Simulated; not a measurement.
# Timings for C2H8ClGeNO: PBE, CCSD(T) and more

C2H8ClGeNO (SMILES C[NH][GeH]([Cl])[O]C) has 14 atoms, and is taken here as neutral and with spin multiplicity 1. A run at the CCSD(T)/def2-TZVPP level (326 basis functions) took 13 s, on one NVIDIA H100 GPU and 2 threads of an AMD EPYC 7R13 (Zen 3).

Neighbour distances include: Ge–Cl 2.15 Å, Ge–O 1.76 Å, Ge–N 1.81 Å, C–O 1.41 Å. Single points, run with an electronic-structure code. Each one ran with one NVIDIA H100 GPU and 2 threads of an AMD EPYC 7R13 (Zen 3).

| Method | Basis | Energy (hartree) | Correlation energy (hartree) | HOMO–LUMO gap (eV) | Dipole (D) | Wall time | Notes |
| --- | --- | --- | --- | --- | --- | --- | --- |
| PBE-D4 | def2-TZVPP (326 functions) | −2747.61616 | – | 5.20 | 2.74 | 5.5 s | also forces |
| r²SCAN-D4 | def2-TZVPP (326 functions) | −2748.21795 | – | 5.84 | 2.82 | 8.0 s | also forces |
| PBE0-D4 | def2-TZVPP (326 functions) | −2747.72477 | – | 7.61 | – | 4.3 s |  |
| ωB97M-V | def2-TZVPP (326 functions) | −2748.14085 | – | 11.82 | 2.78 | 11 s | also forces |
| ωB97X-V | def2-TZVPP (326 functions) | −2748.05083 | – | 12.19 | – | 8.0 s |  |
| B2PLYP | def2-TZVPP (326 functions) | −2747.70613 | – | – | – | 8.0 s | 18 frozen orbitals |
| MP2 | def2-QZVPP (627 functions) | −2746.38871 | −1.58100 | – | – | 9.0 s | 18 frozen orbitals |
| CCSD(T) | def2-TZVPP (326 functions) | −2746.08214 | −1.33950 | – | – | 13 s | 18 frozen orbitals |

No ratio to PBE-D4/def2-TZVPP is drawn for the higher levels, because of different settings or a GPU on a shared host.

The CCSD(T)/def2-TZVPP run was launched with `dft run in.yaml --threads 2 --pin off --events-out ev --progress --plain --max-ram 32768MiB --backend cuda --devices 0, --max-vram 18GiB`.

Each time is the wall time of a single run on a host shared with other jobs, which makes it rough. Other jobs may have used the GPU too. The program was a development build of December 2026, and later builds may differ in speed. Unless noted, its times include a search for a lower state from other starts. Results belong to these settings; their convergence is not shown here.
